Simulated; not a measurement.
# Timings for C4H6F2OS: HF and r²SCAN

C4H6F2OS (SMILES FC(F)C1(S)COC1) has 14 atoms, and is taken here as neutral and with spin multiplicity 1. A run at the r²SCAN-D4/def2-SVP level (146 basis functions) took 2.0 s, on 4 threads of an Arm Neoverse V2. Every run below took under ten seconds.

Neighbour distances include: C–S 1.83 Å, C–F 1.35 to 1.36 Å, C–O 1.42 to 1.43 Å, C–C 1.52 to 1.53 Å. Single points, computed with an electronic-structure code. Each one ran with 4 threads of an Arm Neoverse V2.

| Method | Basis | Energy (hartree) | Wall time | Notes |
| --- | --- | --- | --- | --- |
| r²SCAN-D4 | def2-SVP (146 functions) | −828.40227 | 2.0 s | no search from other starts |
| HF | STO-3G (50 functions) | −816.18788 | 0.20 s |  |

No ratio is drawn from the two times, since the runs differ in settings.

The r²SCAN-D4/def2-SVP run was launched with `dft run input.yaml --threads 4 --pin off --max-ram 7830MiB --events-out events.jsonl --progress --plain --runs-dir runs`.

Times are wall-clock times, each measured once on a shared host, where other jobs can slow it. The times of the program are those of a development build of December 2026. Unless noted, its times include a search for a lower state from other starts. Results belong to these settings; their convergence is not shown here.
